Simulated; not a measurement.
# What PBEsol and r²SCAN cost for TlGeF3

The system is a crystal of composition TlGeF3. A relaxation of cell and atoms at the r²SCAN+rVV10 level (10 atoms, 6×4×4 k mesh) finished in 2.3 min, on 4 threads of an Arm Neoverse V1. Every run below took under five minutes.

Starting cell: 10 atoms, space group P2_1/m, edges of 4.792, 5.829 and 7.115 Å, angles of 90°, 104.7° and 90°, 19.22 Å³ per atom. Relaxation of cell and atoms, run with an electronic-structure code. Settings: plane waves to 500 eV with PAW; a 6×4×4 k mesh; no spin polarisation. r²SCAN+rVV10 took 2.3 min on 4 threads of an Arm Neoverse V1. Result: relaxed volume 18.54 Å³/atom, gap 3.40 eV.

Starting cell: 10 atoms, space group P2_1/m, edges of 4.782, 5.843 and 7.156 Å, angles of 90°, 105.4° and 90°, 19.27 Å³ per atom. Relaxation of cell and atoms, computed with an electronic-structure code. Settings: plane waves to 420 eV with PAW; a 4×4×4 k mesh; no spin polarisation. PBEsol took 37 s on 4 threads of an Arm Neoverse V1. Result: relaxed volume 19.22 Å³/atom, gap 3.12 eV.

The r²SCAN+rVV10 run was launched with `dft run input.yaml --threads 4 --pin off --max-ram 4608MiB --backend cpu --events-out ev --progress --plain --runs-dir out`.

Each time is the wall time of a single run on a shared host, where other jobs can slow it. The times of the program are those of a development build of December 2026. Gaps are read on the k mesh, which can miss the band edges. The results hold for the settings shown, and need not be converged.
